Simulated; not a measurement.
LaAgO2 at 5 levels of theory: results, times and hardware

The system is a crystal of composition LaAgO2. A run at the HSE06 level (4 atoms, 6×6×4 k mesh) finished in 3.7 min, on 2 threads of an Arm Neoverse N1. Every run below took under five minutes.

Cell: 4 atoms, space group P4/mmm, edges of 3.632, 3.632 and 4.737 Å, angles of 90°, 15.62 Å³ per atom. Single points with forces and stress, computed with an electronic-structure code. Settings: a 6×6×4 k mesh; no spin polarisation.

Method  Basis        Gap (eV)  Pressure (GPa)  Wall time  Hardware                    Notes
PBE     PAW, 420 eV  none      2.3             2.1 s      4 threads, Arm Neoverse N1  also fields on a grid
r²SCAN  PAW, 500 eV  0.35      0.0             5.0 s      2 threads, Arm Neoverse V1
HSE06   PAW, 420 eV  1.21      −0.2            3.7 min    2 threads, Arm Neoverse N1  also bands on a path
PBE0    PAW, 420 eV  1.91      −0.2            3.5 min    2 threads, Arm Neoverse N1  also bands on a path

No ratio to PBE is drawn for r²SCAN, HSE06 or PBE0, since the runs differ in hardware and settings. HSE06 gives a gap of 1.21 eV where PBE gives none.

The starting cell is the same as above. Relaxation of cell and atoms, computed with an electronic-structure code. Settings: plane waves to 420 eV with PAW; a 4×4×4 k mesh; no spin polarisation. HSE06 took 2.5 min on 2 threads of an Arm Neoverse N1. Result: relaxed volume 15.61 Å³/atom, gap 1.20 eV.

Starting cell: 4 atoms, space group P4/mmm, edges of 3.663, 3.663 and 4.750 Å, angles of 90°, 15.94 Å³ per atom. Relaxations of cell and atoms, run with an electronic-structure code. Settings: a 6×6×6 k mesh; no spin polarisation. Each one ran with 2 threads of an Arm Neoverse N1.

Method  Basis        Relaxed volume (Å³/atom)  Gap (eV)  Wall time
LDA     PAW, 420 eV  14.71                     none      27 s
r²SCAN  PAW, 500 eV  15.62                     0.35      53 s

No ratio is drawn from the two times, since the runs differ in settings.

The HSE06 (single point) run was launched with:
    dft run input.yaml --threads 2 --pin off --max-ram 2211MiB --backend cpu --events-out ev --progress --plain --runs-dir out

Times are wall-clock times, each measured once on a host shared with other jobs, which makes it rough. The times of the program are those of a development build of December 2026. Gaps are read on the k mesh, which can miss the band edges. The results hold for the settings shown, and need not be converged.
